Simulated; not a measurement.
# What PBE and PBE0 cost for C7H5ClO2

C7H5ClO2 (SMILES O=Cc1cc(Cl)ccc1O) has 15 atoms, and is taken here as neutral and with spin multiplicity 1. A geometry optimisation at the PBE0-D4/def2-TZVP level (346 basis functions) took 1.8 min, on 4 threads of an Intel Xeon Platinum 8375C (Ice Lake). Every run below took under five minutes.

Neighbour distances at the start include: C–Cl 1.75 Å, C–O 1.24 to 1.33 Å, C–C 1.39 to 1.45 Å, O–H 1.02 Å. Geometry optimisations, computed with an electronic-structure code.

| Method | Basis | Energy (hartree) | Dipole (D) | Wall time | Hardware |
| --- | --- | --- | --- | --- | --- |
| PBE-D4 | def2-SVP (169 functions) | −879.30422 | 1.13 | 9.4 s | 4 threads, Intel Xeon Platinum 8223CL (Skylake/Cascade Lake) |
| HF | 6-31G* (164 functions) | −877.19559 | 1.17 | 30 s | 4 threads, Intel Xeon Platinum 8223CL (Skylake/Cascade Lake) |
| PBE0-D4 | def2-TZVP (346 functions) | −879.97016 | 1.29 | 1.8 min | 4 threads, Intel Xeon Platinum 8375C (Ice Lake) |

No ratio to PBE-D4/def2-SVP is drawn for PBE0-D4/def2-TZVP, since the runs differ in hardware and settings.

The PBE0-D4/def2-TZVP run was launched with `dft run input.yaml --threads 4 --pin off --max-ram 10240MiB --backend cpu --events-out ev --progress --plain --runs-dir out`.

Times are wall-clock times, each measured once on a shared host, where other jobs can slow it. The times of the program are those of a development build of December 2026. Unless noted, its times include a search for a lower state from other starts. The results hold for the settings shown, and need not be converged.
